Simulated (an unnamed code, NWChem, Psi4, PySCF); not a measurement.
# Timings for SiH2SF2: PBE, CCSD(T) and more

SiH2SF2 has 6 atoms, and is taken here as neutral and with spin multiplicity 1. A run at the CCSD(T)/def2-TZVPP level (174 basis functions) needed 23 s in the unnamed code, on 2 threads of an Intel Xeon 6975P-C (Granite Rapids).

Neighbour distances: Si–S 2.11 Å, Si–F 1.58 Å, S–H 1.35 Å, Si–H 1.47 Å. Single points, run with the unnamed code. Each one ran with 2 threads of an Intel Xeon 6975P-C (Granite Rapids).

| Method | Basis | Energy (hartree) | Correlation energy (hartree) | HOMO–LUMO gap (eV) | Wall time | Notes |
| --- | --- | --- | --- | --- | --- | --- |
| LDA | def2-TZVPP (174 functions) | −885.04784 | – | – | 1.1 s |  |
| PBE-D4 | def2-TZVPP (174 functions) | −888.34436 | – | – | 1.9 s |  |
| B97M-V | def2-TZVPP (174 functions) | −888.60769 | – | – | 7.0 s |  |
| r²SCAN-D4 | def2-TZVPP (174 functions) | −888.72305 | – | – | 3.5 s |  |
| B3LYP-D4 | def2-TZVPP (174 functions) | −888.90065 | – | – | 2.3 s |  |
| PBE0-D4 | def2-TZVPP (174 functions) | −888.40550 | – | 8.24 | 2.8 s |  |
| ωB97M-V | def2-TZVPP (174 functions) | −888.76634 | – | – | 6.5 s |  |
| PBE-QIDH | def2-TZVPP (174 functions) | −888.21384 | – | – | 3.9 s | 12 frozen orbitals |
| MP2 | def2-QZVPP (314 functions) | −887.69474 | −0.86746 | – | 11 s | 12 frozen orbitals |
| RPA@PBE | def2-TZVPP (174 functions) | −887.98838 | −1.24746 | – | 3.0 s | 12 frozen orbitals |
| CCSD(T) | def2-TZVPP (174 functions) | −887.64240 | −0.84580 | – | 23 s | 12 frozen orbitals |

With matching settings and hardware, PBE-QIDH/def2-TZVPP took about 2.1 times as long as PBE-D4/def2-TZVPP, RPA@PBE/def2-TZVPP about 1.6 times and CCSD(T)/def2-TZVPP about 12 times. No ratio to PBE-D4/def2-TZVPP is drawn for MP2/def2-QZVPP, since the runs differ in settings.

Another geometry was used too. Neighbour distances: Si–S 2.10 Å, Si–F 1.58 Å, S–H 1.35 Å, Si–H 1.47 Å. Single points, computed with PySCF 2.14.0.

| Method | Basis | Energy (hartree) | Correlation energy (hartree) | HOMO–LUMO gap (eV) | Dipole (D) | Notes |
| --- | --- | --- | --- | --- | --- | --- |
| BLYP | def2-SVP (74 functions) | −888.31292 | – | 6.19 | 0.59 | also forces |
| HF | def2-SVP (74 functions) | −886.28062 | – | 15.15 | 0.75 | also forces |
| B3LYP | def2-SVP (74 functions) | −888.37798 | – | 8.05 | 0.64 | also forces |
| G₀W₀@r2SCAN | pcseg-1 (74 functions) | – | – | 12.65 | – |  |
| CCSD | 6-311G** (100 functions) | −887.38649 | −0.65779 | – | – | 12 frozen orbitals |

On like hardware and at like settings, B3LYP/def2-SVP took about as long as BLYP/def2-SVP. No ratio to BLYP/def2-SVP is drawn for G₀W₀@r2SCAN/pcseg-1 or CCSD/6-311G**, since the runs differ in hardware or settings. The GW gap is that between quasiparticle levels.

The geometry is the same as just above. Single points, run with Psi4 1.11. Settings: def2-SVPD (113 functions).

| Method | Energy (hartree) | Correlation energy (hartree) | HOMO–LUMO gap (eV) | Dipole (D) | Notes |
| --- | --- | --- | --- | --- | --- |
| SVWN5 | −884.57777 | – | 5.96 | 0.82 |  |
| HF | −886.30372 | – | 13.30 | 0.87 | also forces |
| B2PLYP | −887.96974 | – | – | – | 12 frozen orbitals |
| MP2 | −886.93154 | −0.62782 | – | – | 12 frozen orbitals |
| CCSD | −886.95951 | −0.65579 | – | – | 12 frozen orbitals |

No ratio to SVWN5 is drawn for B2PLYP, MP2 or CCSD, since the runs differ in hardware or settings. MP2 gives 96 % of the correlation energy of CCSD.

The geometry is the same as just above. Single points, run with NWChem 7.3.0.

| Method | Basis | Energy (hartree) | Correlation energy (hartree) | Dipole (D) | Notes |
| --- | --- | --- | --- | --- | --- |
| BLYP-D2 | cc-pVDZ | −888.68579 | – | – |  |
| ωB97X-D3 | STO-3G (30 functions) | −877.91706 | – | 0.36 |  |
| MP2 | 3-21G (48 functions) | −882.39912 | −0.34034 | – | 12 frozen orbitals |

No ratio to BLYP-D2/cc-pVDZ is drawn for ωB97X-D3/STO-3G or MP2/3-21G, since the runs differ in hardware and settings.

The CCSD(T)/def2-TZVPP run was launched with `dft run in.yaml --threads 2 --pin off --events-out ev --progress --plain --max-ram 4352MiB`.

Each time is the wall time of a single run on a host shared with other jobs, which makes it rough. The times of the unnamed code are those of a development build of December 2026. Unless noted, its times include a search for a lower state from other starts. Results belong to these settings; their convergence is not shown here.
